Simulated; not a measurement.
# InAlSiNH5: results and run times by method

InAlSiNH5 has 9 atoms, and is taken here as neutral and with spin multiplicity 3, which need not be its ground state. A run at the PBE0/def2-TZVPD level (224 basis functions) took 91 s, on 2 threads of an AMD EPYC 7R43 (Zen 3). Every run below took under five minutes.

Neighbour distances include: In–N 2.17 Å, Si–N 1.73 Å, Al–N 1.78 Å, Si–H 1.50 to 1.51 Å. Single point, computed with an electronic-structure code. Settings: def2-TZVPD (224 functions); unrestricted; core potential. PBE0 took 91 s on 2 threads of an AMD EPYC 7R43 (Zen 3). Result: energy −779.50016 hartree.

Another geometry was used too. Neighbour distances include: In–N 2.19 Å, Si–N 1.73 Å, Al–N 1.78 Å, Si–H 1.47 to 1.51 Å. Single point, run with an electronic-structure code. Settings: def2-SVP (101 functions); unrestricted; no search from other starts; core potential. r²SCAN-D4 took 7.8 s on 2 threads of an AMD EPYC 7R43 (Zen 3). Result: energy −779.52347 hartree.

The PBE0/def2-TZVPD run was launched with `dft run input.yaml --threads 2 --pin off --max-ram 4350MiB --events-out events.jsonl --progress --plain --runs-dir runs`.

Times are wall-clock times, each measured once on a shared host, where other jobs can slow it. The times of the program are those of a development build of December 2026. Unless noted, its times include a search for a lower state from other starts. The results hold for the settings shown, and need not be converged.
